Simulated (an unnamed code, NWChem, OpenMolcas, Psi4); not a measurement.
# Timings for C4H8: PBE, CCSD(T) and more

C4H8 (SMILES CC1CC1) has 12 atoms, and is taken here as neutral and with spin multiplicity 3, which need not be its ground state. A run at the CCSD(T)/def2-SVP level (96 basis functions) finished in 4.1 min in the unnamed code, on 1 thread of an Arm Neoverse V1.

Neighbour distances: C–C 1.50 Å, C–H 1.08 to 1.09 Å. Single points, computed with the unnamed code. Settings: def2-SVP (96 functions); unrestricted. Each one ran with 1 thread of an Arm Neoverse V1.

| Method | Energy (hartree) | Correlation energy (hartree) | Wall time | Notes |
| --- | --- | --- | --- | --- |
| PBE | −156.57713 | – | 31 s |  |
| revPBE | −156.75468 | – | 31 s |  |
| r²SCAN | −156.69155 | – | 80 s |  |
| HF | −155.66448 | – | 24 s |  |
| B3LYP | −156.79513 | – | 40 s |  |
| BHLYP | −156.67284 | – | 27 s |  |
| PBE0 | −156.59682 | – | 46 s |  |
| B2PLYP | −156.58644 | – | 37 s | 4 frozen orbitals |
| MP2 | −156.21869 | −0.55420 | 23 s | 4 frozen orbitals |
| RPA@PBE | −156.58969 | −0.97131 | 57 s | 4 frozen orbitals |
| CCSD(T) | −156.29559 | −0.63111 | 4.1 min | 4 frozen orbitals |

No ratio to PBE is drawn for the higher levels, because of different settings or searches for a lower state. MP2 gives 88 % of the correlation energy of CCSD(T). The T1 diagnostic reaches 0.051, so coupled cluster is less dependable here than usual.

The geometry is the same as above. Single points, run with Psi4 1.11. Settings: def2-SVP (96 functions); unrestricted.

| Method | Energy (hartree) | Correlation energy (hartree) | Dipole (D) | Notes |
| --- | --- | --- | --- | --- |
| PBE | −156.57714 | – | 3.07 | also forces |
| M06-L | −156.76301 | – | 4.86 |  |
| HF | −155.63712 | – | 0.78 |  |
| ωB97M-V | −156.64859 | – | 0.68 |  |
| B2PLYP | −156.55620 | – | – | 4 frozen orbitals; density fitting for correlation |
| MP2 | −156.19373 | −0.55661 | – | 4 frozen orbitals |
| MP3 | −156.23813 | −0.60101 | – | 4 frozen orbitals |
| CCSD | −156.24786 | −0.61074 | – | 4 frozen orbitals |

No ratio to PBE is drawn for the higher levels, since the runs differ in hardware and settings. MP2 gives 91 % of the correlation energy of CCSD. A busy host probably lengthened the run of MP3.

The geometry is the same as above. Single points, run with OpenMolcas 26.06. Settings: def2-SVP (96 functions); unrestricted. Each one ran with 1 thread of an Intel Xeon 6975P-C (Granite Rapids).

| Method | Energy (hartree) | Dipole (D) |
| --- | --- | --- |
| PBE | −156.57713 | 3.07 |
| r²SCAN | −156.69155 | 4.46 |
| HF | −155.66355 | 5.07 |
| PBE0 | −156.59682 | 4.15 |

The geometry is the same as above. Single points, computed with NWChem 7.3.0. Settings: def2-SVP (96 functions); unrestricted.

| Method | Energy (hartree) | Correlation energy (hartree) | Dipole (D) | Notes |
| --- | --- | --- | --- | --- |
| r²SCAN | −156.69154 | – | 4.46 |  |
| B3LYP | −156.79513 | – | 3.34 |  |
| B2PLYP | −156.58644 | – | – | 4 frozen orbitals |
| MP2 | −156.21869 | −0.55420 | – | 4 frozen orbitals |

No ratio to r²SCAN is drawn for B3LYP, B2PLYP or MP2, because of different hardware or settings or possibly different loads on the hosts.

The CCSD(T) run was launched with `dft run molecule.yaml --threads 1 --pin off --max-ram 3480MiB --events-out events.jsonl --progress --plain --runs-dir runs`.

Each time is the wall time of a single run on a host shared with other jobs, which makes it rough. The unnamed code was a development build of December 2026, and later builds may differ in speed. Unless noted, its times include a search for a lower state from other starts. The results hold for the settings shown, and need not be converged.
